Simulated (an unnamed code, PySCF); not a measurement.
# How long does CCSD(T) take for BAsH3F3?

BAsH3F3 has 8 atoms, and is taken here as neutral and with spin multiplicity 1. A run at the CCSD(T)/def2-TZVPP level (214 basis functions) took 1.7 min in the unnamed code, on 4 threads of an AMD EPYC 7B13 (Zen 3).

Neighbour distances: B–F 1.32 Å, As–H 1.52 Å. No bond of normal length joins BF3 and AsH3, which come within 3.12 Å. Single points, run with the unnamed code. Each run used 4 threads of an AMD EPYC 7B13 (Zen 3).

| Method | Basis | Energy (hartree) | Correlation energy (hartree) | HOMO–LUMO gap (eV) | Dipole (D) | Wall time | Notes |
| --- | --- | --- | --- | --- | --- | --- | --- |
| LDA | def2-TZVPP (214 functions) | −2556.88439 | – | 6.51 | – | 0.85 s |  |
| BLYP-D4 | def2-TZVPP (214 functions) | −2562.39545 | – | 6.52 | – | 1.4 s |  |
| B97M-V | def2-TZVPP (214 functions) | −2561.86814 | – | 7.09 | – | 4.0 s |  |
| r²SCAN-D4 | def2-TZVPP (214 functions) | −2562.22839 | – | 7.15 | 1.42 | 2.6 s | also forces |
| HSE06-D4 | def2-TZVPP (214 functions) | −2561.77079 | – | 7.82 | – | 2.0 s |  |
| PBE0-D4 | def2-TZVPP (214 functions) | −2561.78308 | – | 8.60 | – | 2.0 s |  |
| r²SCANh-D4 | def2-TZVPP (214 functions) | −2562.20644 | – | 7.88 | – | 3.0 s |  |
| B2PLYP | def2-TZVPP (214 functions) | −2561.82266 | – | – | – | 3.0 s | 13 frozen orbitals |
| MP2 | def2-QZVPP (407 functions) | −2560.82296 | −1.48723 | – | – | 12 s | 13 frozen orbitals |
| RPA@PBE | def2-TZVPP (214 functions) | −2560.92293 | −1.71916 | – | – | 3.2 s | 13 frozen orbitals |
| CCSD(T) | def2-TZVPP (214 functions) | −2560.45308 | −1.17739 | – | – | 1.7 min | 13 frozen orbitals |

On like hardware and at like settings, B2PLYP/def2-TZVPP took about 2.2 times as long as BLYP-D4/def2-TZVPP, RPA@PBE/def2-TZVPP about 2.3 times and CCSD(T)/def2-TZVPP about 76 times. No ratio to BLYP-D4/def2-TZVPP is drawn for r²SCAN-D4/def2-TZVPP or MP2/def2-QZVPP, since the runs differ in settings.

Another geometry was used too. Neighbour distances: B–F 1.31 Å, As–H 1.52 Å. No bond of normal length joins BF3 and AsH3, which come within 3.14 Å. Single points, computed with PySCF 2.14.0. Settings: def2-TZVPP (214 functions); density fitting. Each run used 2 threads of an Intel Xeon Platinum 8488C (Sapphire Rapids).

| Method | Energy (hartree) | HOMO–LUMO gap (eV) | Dipole (D) | Notes |
| --- | --- | --- | --- | --- |
| PBE-D4 | −2561.71063 | 6.59 | 1.34 |  |
| r²SCAN-D4 | −2562.22848 | 7.15 | 1.39 |  |
| PBE0-D4 | −2561.78314 | 8.59 | 1.38 |  |
| PBE-QIDH | −2561.37529 | – | – | 18 frozen orbitals |

The CCSD(T)/def2-TZVPP run was launched with `dft run in.yaml --threads 4 --pin off --events-out ev --progress --plain --max-ram 10444MiB`.

Each time is the wall time of a single run on a shared host, where other jobs can slow it. The times of the unnamed code are those of a development build of December 2026. Unless noted, its times include a search for a lower state from other starts. The results hold for the settings shown, and need not be converged.
